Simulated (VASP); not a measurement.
# MgO at 2 levels of theory: results, times and hardware

The system is a periodic cell of composition MgO. A run at the r²SCAN level (2 atoms, 4×4×4 k mesh) finished in 28 s in VASP, with 1 MPI rank on an Intel Xeon Platinum 8488C (Sapphire Rapids). Every run below took under a minute.

Cell: 2 atoms, edges of 2.977 Å, angles of 60°, 9.33 Å³ per atom. Single points with forces and stress, computed with VASP 6.6.1. Settings: a 4×4×4 k mesh; no spin polarisation.

| Method | Basis | Gap (eV) | Pressure (GPa) | Largest force (eV/Å) | Wall time | Hardware | Notes |
| --- | --- | --- | --- | --- | --- | --- | --- |
| PBE | PAW (Mg, O), 600 eV | 4.73 | 4.0 | 0.112 | 5.6 s | 1 MPI rank, AMD EPYC 7R13 (Zen 3) | also fields on a grid |
| r²SCAN | PAW (Mg, O), 660 eV | 5.62 | −2.0 | 0.111 | 28 s | 1 MPI rank, Intel Xeon Platinum 8488C (Sapphire Rapids) |  |

No cost ratio is given, since the runs differ in hardware and settings. The time of r²SCAN includes a first step with PBE, which took 4.6 s.

Each step of the r²SCAN run was launched with `mpirun -np 1 vasp_std > vasp.out`.

Each time is the wall time of a single run on a host shared with other jobs, which makes it rough. Gaps are read on the k mesh, which can miss the band edges. Results belong to these settings; their convergence is not shown here.
